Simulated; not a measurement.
# C6H5Cl3: results and run times by method

C6H5Cl3 (SMILES ClCC1=CC(Cl)C(Cl)=C1) has 14 atoms, and is taken here as neutral and with spin multiplicity 1. A run at the CCSD(T)/def2-SVP level (163 basis functions) needed 59 s, on 4 threads of an Arm Neoverse V1. Every run below took under five minutes.

Neighbour distances: C–Cl 1.72 to 1.82 Å, C–C 1.36 to 1.52 Å, C–H 1.10 to 1.11 Å. Single points, run with an electronic-structure code. Hardware for each run: 4 threads of an Arm Neoverse V1.

| Method | Basis | Energy (hartree) | Correlation energy (hartree) | HOMO–LUMO gap (eV) | Dipole (D) | Wall time | Notes |
| --- | --- | --- | --- | --- | --- | --- | --- |
| PBE0 | def2-SVPD (241 functions) | −1610.91757 | – | 4.81 | 1.50 | 9.6 s | also forces |
| MP2 | def2-TZVPP (382 functions) | −1610.21705 | −1.52610 | – | – | 21 s | 21 frozen orbitals |
| CCSD(T) | def2-SVP (163 functions) | −1609.27406 | −1.31294 | – | – | 59 s | 21 frozen orbitals |

No ratio to PBE0/def2-SVPD is drawn for MP2/def2-TZVPP or CCSD(T)/def2-SVP, since the runs differ in settings.

Another geometry was used too. Neighbour distances: C–Cl 1.70 to 1.80 Å, C–C 1.34 to 1.50 Å, C–H 1.07 to 1.09 Å. Single point, computed with an electronic-structure code. Settings: def2-SVP (163 functions); no search from other starts. r²SCAN-D4 took 2.8 s on 4 threads of an Arm Neoverse V1. Result: energy −1611.38595 hartree.

The CCSD(T)/def2-SVP run was launched with `dft run input.yaml --threads 4 --pin off --max-ram 7830MiB --events-out events.jsonl --progress --plain --runs-dir runs`.

Each time is the wall time of a single run on a shared host, where other jobs can slow it. The times of the program are those of a development build of December 2026. Unless noted, its times include a search for a lower state from other starts. The results hold for the settings shown, and need not be converged.
